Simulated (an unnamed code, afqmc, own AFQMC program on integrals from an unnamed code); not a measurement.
# What PBE and CCSDT(Q) cost for BI

BI has 2 atoms, and is taken here as neutral and with spin multiplicity 3, which need not be its ground state. A run at the CCSDT(Q)/def2-TZVP level (81 basis functions) needed 7.5 s in the unnamed code, on one NVIDIA H100 GPU and 1 thread of an AMD EPYC 7R13 (Zen 3).

Neighbour distances: B–I 2.07 Å. Single points, computed with the unnamed code. Settings: unrestricted; core potential.

| Method | Basis | Energy (hartree) | Correlation energy (hartree) | Wall time | Hardware | Notes |
| --- | --- | --- | --- | --- | --- | --- |
| PBE | def2-TZVP (81 functions) | −322.35640 | – | 1.5 s | 1 thread, AMD EPYC 7R13 (Zen 3) |  |
| r²SCAN | def2-TZVP (81 functions) | −322.51525 | – | 3.3 s | 1 thread, AMD EPYC 7R13 (Zen 3) |  |
| B3LYP | def2-TZVP (81 functions) | −322.50505 | – | 1.3 s | 1 thread, AMD EPYC 7R13 (Zen 3) |  |
| PBE0 | def2-TZVP (81 functions) | −322.38744 | – | 1.4 s | 1 thread, AMD EPYC 7R13 (Zen 3) |  |
| ωB97M-V | def2-TZVP (81 functions) | −322.37192 | – | 5.5 s | 1 thread, AMD EPYC 7R13 (Zen 3) |  |
| B2PLYP | def2-TZVP (81 functions) | −322.10594 | – | 2.3 s | 1 thread, AMD EPYC 7R13 (Zen 3) | 10 frozen orbitals |
| CCSD(T) | def2-TZVPP (81 functions) | −321.44923 | −0.21298 | 2.9 s | 1 × NVIDIA H100 + 1 thread, AMD EPYC 7R13 (Zen 3) | 10 frozen orbitals |
| CCSD(T) | def2-QZVPP (139 functions) | −321.47406 | −0.23570 | 6.0 s | 1 × NVIDIA H100 + 1 thread, AMD EPYC 7R13 (Zen 3) | 10 frozen orbitals |
| CCSDT(Q) | def2-TZVP (81 functions) | −321.45095 | −0.21470 | 7.5 s | 1 × NVIDIA H100 + 1 thread, AMD EPYC 7R13 (Zen 3) | 10 frozen orbitals |

No ratio to PBE/def2-TZVP is drawn for the higher levels, because of different hardware or settings or searches for a lower state.

The geometry is the same as above. Single point, run with afqmc (an in-house AFQMC program). Settings: def2-TZVP (81 functions); unrestricted; 10 correlated electrons; integrals made beforehand. AFQMC/CISD (phaseless, with the CISD trial state; statistical error 0.19 millihartree) result: energy −321.45073 hartree.

Neighbour distances at the start: B–I 2.17 Å. Geometry optimisation, computed with the unnamed code. Settings: def2-SVP (40 functions); unrestricted; core potential. PBE0 took 3.8 s on one NVIDIA H100 GPU and 1 thread of an AMD EPYC 7R13 (Zen 3). Result: energy −322.35225 hartree, dipole 0.51 D.

The CCSDT(Q)/def2-TZVP run was launched with `dft run in.yaml --threads 1 --pin off --events-out ev --progress --plain --max-ram 16896MiB --backend cuda --devices 0, --max-vram 18GiB`.

Times are wall-clock times, each measured once on a host shared with other jobs, which makes it rough. Other jobs may have used the GPU too. The times of the unnamed code are those of a development build of December 2026. Unless noted, its times include a search for a lower state from other starts. The results hold for the settings shown, and need not be converged.
